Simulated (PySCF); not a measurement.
# What WP04 and PBE0 cost for C6H7F

C6H7F (SMILES C#CC=CC(C)F) has 14 atoms, and is taken here as neutral and with spin multiplicity 1. An NMR calculation at the PBE0/pcSseg-1 level (154 basis functions) finished in 25 s in PySCF, on 1 thread of an Intel Xeon at 2.5 GHz. Every run below took under a minute.

Neighbour distances: C–F 1.37 Å, C–C 1.21 to 1.52 Å, C–H 1.07 to 1.11 Å. NMR calculations, computed with PySCF 2.14.0 (with in-house routines). Settings: pcSseg-1 (154 functions); density fitting. Each run used 1 thread of an Intel Xeon at 2.5 GHz.
- PBE0 (continuum solvent, benzene): 25 s; mean C shielding 91.0 ppm, mean H shielding 27.74 ppm, HOMO–LUMO gap 6.07 eV
- WP04 (continuum solvent, chloroform): 31 s; mean C shielding 80.9 ppm, mean H shielding 28.09 ppm, HOMO–LUMO gap 5.13 eV

No ratio is drawn from the two times, since the runs differ in settings.

Times are wall-clock times, each measured once on a shared host, where other jobs can slow it. The results hold for the settings shown, and need not be converged.
